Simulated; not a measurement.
How long does CCSD(T) take for Al4P5?

Al4P5 has 9 atoms, and is taken here with a charge of −1 and with spin multiplicity 1. A run at the CCSD(T)/def2-SVPD level (216 basis functions) finished in 78 s, on 4 threads of an Arm Neoverse V2, building on an earlier run. Every run below took under five minutes.

Neighbour distances: P–P 2.23 to 2.34 Å, Al–P 2.31 to 2.74 Å, Al–Al 2.59 to 2.84 Å. Single points, computed with an electronic-structure code. Settings: no search from other starts; started from an earlier run. Each one ran with 4 threads of an Arm Neoverse V2.

Method      Basis                       Energy (hartree)  Correlation energy (hartree)  HOMO–LUMO gap (eV)  Wall time  Notes
BLYP-D4     def2-TZVPD (387 functions)  −2676.85695       –                             1.41                14 s
revPBE-D4   def2-TZVPD (387 functions)  −2676.36181       –                             1.41                12 s
r²SCAN-D4   def2-TZVPD (387 functions)  −2676.58874       –                             1.53                24 s
PBE0-D4     def2-TZVPD (387 functions)  −2675.75387       –                             2.52                23 s
r²SCANh-D4  def2-TZVPD (387 functions)  −2676.56692       –                             1.95                36 s
RPA@PBE     def2-SVPD (216 functions)   −2672.03454       −1.47547                      –                   10 s       45 frozen orbitals
CCSD(T)     def2-SVPD (216 functions)   −2671.66937       −1.02967                      –                   78 s       45 frozen orbitals

No ratio to BLYP-D4/def2-TZVPD is drawn for the higher levels, because of different settings or a start from an earlier run.

The CCSD(T)/def2-SVPD run was launched with:
    dft run in.yaml --threads 4 --pin off --events-out ev --progress --plain --max-ram 4787MiB

Each time is the wall time of a single run on a shared host, where other jobs can slow it. The program was a development build of December 2026, and later builds may differ in speed. The results hold for the settings shown, and need not be converged.
